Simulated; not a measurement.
# How long does CCSD(T) take for CH7GeNSi2?

CH7GeNSi2 (SMILES N#[C][GeH]([SiH3])[SiH3]) has 12 atoms, and is taken here as neutral and with spin multiplicity 1. A run at the CCSD(T)/def2-SVP level (131 basis functions) finished in 35 s, on 2 threads of an Intel Xeon at 2.5 GHz (Skylake/Cascade Lake).

Neighbour distances include: Ge–Si 2.38 Å, Ge–C 1.93 Å, C–N 1.17 Å, Ge–H 1.54 Å. Single points, computed with an electronic-structure code. Hardware for each run: 2 threads of an Intel Xeon at 2.5 GHz (Skylake/Cascade Lake).

| Method | Basis | Energy (hartree) | Correlation energy (hartree) | Wall time | Notes |
| --- | --- | --- | --- | --- | --- |
| MP2 | def2-TZVPP (292 functions) | −2750.52986 | −0.84819 | 26 s | 21 frozen orbitals |
| CCSD(T) | def2-SVP (131 functions) | −2749.89140 | −0.79119 | 35 s | 21 frozen orbitals |

No cost ratio is given, since the runs differ in settings.

Another geometry was used too. Neighbour distances include: Ge–Si 2.36 Å, Ge–C 1.92 Å, C–N 1.15 Å, Ge–H 1.53 Å. Single point, computed with an electronic-structure code. Settings: def2-SVP (131 functions); no search from other starts. r²SCAN-D4 took 4.5 s on 2 threads of an Intel Xeon at 2.5 GHz (Skylake/Cascade Lake). Result: energy −2752.40383 hartree, HOMO–LUMO gap 6.29 eV.

The CCSD(T)/def2-SVP run was launched with `dft run input.yaml --threads 2 --pin off --max-ram 5220MiB --events-out events.jsonl --progress --plain --runs-dir runs`.

Times are wall-clock times, each measured once on a host shared with other jobs, which makes it rough. The program was a development build of December 2026, and later builds may differ in speed. Unless noted, its times include a search for a lower state from other starts. The results hold for the settings shown, and need not be converged.
